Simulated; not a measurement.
# CH4B5N at 9 levels of theory: results, times and hardware

CH4B5N has 11 atoms, and is taken here with a charge of −2 and with spin multiplicity 1. A run at the CCSD(T)/def2-SVPD level (172 basis functions) finished in 33 s, on 4 threads of an Arm Neoverse V2, building on an earlier run. Every run below took under a minute.

Neighbour distances: C–N 1.18 Å, B–C 1.52 Å, B–B 1.68 to 1.82 Å, B–H 1.22 to 1.23 Å. Single points, computed with an electronic-structure code. Settings: no search from other starts. Hardware for each run: 4 threads of an Arm Neoverse V2.

| Method | Basis | Energy (hartree) | Correlation energy (hartree) | HOMO–LUMO gap (eV) | Wall time | Notes |
| --- | --- | --- | --- | --- | --- | --- |
| LDA | def2-TZVPD (295 functions) | −217.34591 | – | 1.99 | 1.9 s | started from an earlier run |
| PBE-D4 | def2-TZVPD (295 functions) | −219.23668 | – | 1.75 | 3.7 s | started from an earlier run; also forces |
| r²SCAN-D4 | def2-TZVPD (295 functions) | −219.40635 | – | 2.26 | 6.0 s | started from an earlier run |
| B3LYP-D4 | def2-TZVPD (295 functions) | −219.56469 | – | 2.59 | 4.0 s | started from an earlier run |
| PBE0-D4 | def2-TZVPD (295 functions) | −219.25838 | – | 2.94 | 4.0 s | started from an earlier run |
| ωB97M-V | def2-TZVPD (295 functions) | −219.43598 | – | 5.20 | 14 s | started from an earlier run |
| B2PLYP | aug-cc-pVDZ (197 functions) | −219.22608 | – | – | 4.1 s | 7 frozen orbitals; density fitting |
| MP2 | def2-TZVPD (295 functions) | −218.90722 | −0.92636 | – | 5.5 s | 7 frozen orbitals; started from an earlier run |
| CCSD(T) | def2-SVPD (172 functions) | −218.63324 | −0.88218 | – | 33 s | 7 frozen orbitals; started from an earlier run |

No ratio to PBE-D4/def2-TZVPD is drawn for the higher levels, since the runs differ in settings. The highest filled level lies above zero in at least one run, where the extra charge is then held only by the finite basis.

The CCSD(T)/def2-SVPD run was launched with `dft run in.yaml --threads 4 --pin off --events-out ev --progress --plain --max-ram 4787MiB`.

Each time is the wall time of a single run on a host shared with other jobs, which makes it rough. The program was a development build of December 2026, and later builds may differ in speed. Results belong to these settings; their convergence is not shown here.
